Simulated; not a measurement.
# The cost of calculations on C3H4FNOSi

C3H4FNOSi (SMILES Fc1ncc([SiH3])o1) has 11 atoms, and is taken here as neutral and with spin multiplicity 1. A run at the CCSD(T)/def2-SVP level (122 basis functions) took 11 s, on 2 threads of an Intel Xeon 6975P-C (Granite Rapids). Every run below took under a minute.

Neighbour distances include: Si–C 1.87 Å, C–F 1.30 Å, C–O 1.33 to 1.40 Å, C–N 1.29 to 1.39 Å. Single points, computed with an electronic-structure code. Each run used 2 threads of an Intel Xeon 6975P-C (Granite Rapids).
- PBE0 (def2-SVPD, 182 functions; also forces): 4.5 s; energy −635.18736 hartree, HOMO–LUMO gap 6.76 eV, dipole 2.17 D
- MP2 (def2-TZVPP, 284 functions; 11 frozen orbitals): 7.8 s; energy −634.99322 hartree, correlation energy −1.25623 hartree
- CCSD(T) (def2-SVP, 122 functions; 11 frozen orbitals): 11 s; energy −634.30031 hartree, correlation energy −1.07604 hartree

No ratio to PBE0/def2-SVPD is drawn for MP2/def2-TZVPP or CCSD(T)/def2-SVP, since the runs differ in settings.

Another geometry was used too. Neighbour distances include: Si–C 1.88 Å, C–F 1.31 Å, C–O 1.33 to 1.37 Å, C–N 1.28 to 1.37 Å. Single point, run with an electronic-structure code. Settings: def2-SVP (122 functions); no search from other starts. r²SCAN-D4 took 1.2 s on 2 threads of an Intel Xeon 6975P-C (Granite Rapids). Result: energy −635.45411 hartree, HOMO–LUMO gap 5.17 eV.

The CCSD(T)/def2-SVP run was launched with `dft run input.yaml --threads 2 --pin off --max-ram 5220MiB --events-out events.jsonl --progress --plain --runs-dir runs`.

Times are wall-clock times, each measured once on a host shared with other jobs, which makes it rough. The times of the program are those of a development build of December 2026. Unless noted, its times include a search for a lower state from other starts. Results belong to these settings; their convergence is not shown here.
